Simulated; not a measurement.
# What PBE and r²SCAN cost for Sc2Te

The system is a crystal of composition Sc2Te. A run at the r²SCAN level (3 atoms, 14×14×14 k mesh) finished in 75 s, on 1 thread of an Intel Xeon at 2.5 GHz (Skylake/Cascade Lake). Every run below took under five minutes.

Starting cell: 3 atoms, space group I4/mmm, edges of 5.375 Å, angles of 134.4°, 134.4° and 66.4°, 26.00 Å³ per atom. Relaxation of cell and atoms, run with an electronic-structure code. Settings: plane waves to 420 eV with PAW; a 7×7×7 k mesh; no spin polarisation. PBE took 95 s on 1 thread of an Intel Xeon at 2.5 GHz (Skylake/Cascade Lake). Result: relaxed volume 22.97 Å³/atom, no gap.

Another cell: 3 atoms, space group I4/mmm, edges of 5.647 Å, angles of 141.5°, 141.5° and 55.5°, 23.04 Å³ per atom. Single point with forces and stress, run with an electronic-structure code. Settings: plane waves to 500 eV with PAW; a 14×14×14 k mesh; no spin polarisation. r²SCAN took 75 s on 1 thread of an Intel Xeon at 2.5 GHz (Skylake/Cascade Lake). Result: no gap, pressure −0.4 GPa, largest force 0.043 eV/Å.

The r²SCAN run was launched with `dft run input.yaml --threads 1 --pin off --max-ram 2560MiB --backend cpu --events-out ev --progress --plain --runs-dir out`.

Each time is the wall time of a single run on a host shared with other jobs, which makes it rough. The program was a development build of December 2026, and later builds may differ in speed. Results belong to these settings; their convergence is not shown here.
